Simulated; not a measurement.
# What PBE and CCSD(T) cost for CH4SSi

CH4SSi has 7 atoms, and is taken here as neutral and with spin multiplicity 1. A run at the CCSD(T)/def2-TZVPP level (171 basis functions) took 18 s, on 2 threads of an AMD EPYC 7B13 (Zen 3). Every run below took under a minute.

Neighbour distances include: C–S 1.69 Å, Si–C 1.80 Å, S–H 1.37 Å, Si–H 1.54 Å. Single points, run with an electronic-structure code. Settings: def2-TZVPP (171 functions). Each one ran with 2 threads of an AMD EPYC 7B13 (Zen 3).
- PBE-D4: 1.4 s; energy −727.74249 hartree
- r²SCAN-D4: 2.6 s; energy −728.02904 hartree
- B3LYP-D4: 1.8 s; energy −728.16116 hartree
- PBE0-D4: 1.9 s; energy −727.80219 hartree, HOMO–LUMO gap 4.51 eV
- ωB97M-V: 5.5 s; energy −728.03918 hartree
- CCSD(T) (11 frozen orbitals): 18 s; energy −727.09574 hartree, correlation energy −0.53468 hartree

With matching settings and hardware, r²SCAN-D4 took about 1.9 times as long as PBE-D4, ωB97M-V about 4.1 times and CCSD(T) about 13 times.

The CCSD(T) run was launched with `dft run in.yaml --threads 2 --pin off --events-out ev --progress --plain --max-ram 4352MiB`.

Each time is the wall time of a single run on a shared host, where other jobs can slow it. The program was a development build of December 2026, and later builds may differ in speed. Unless noted, its times include a search for a lower state from other starts. Results belong to these settings; their convergence is not shown here.
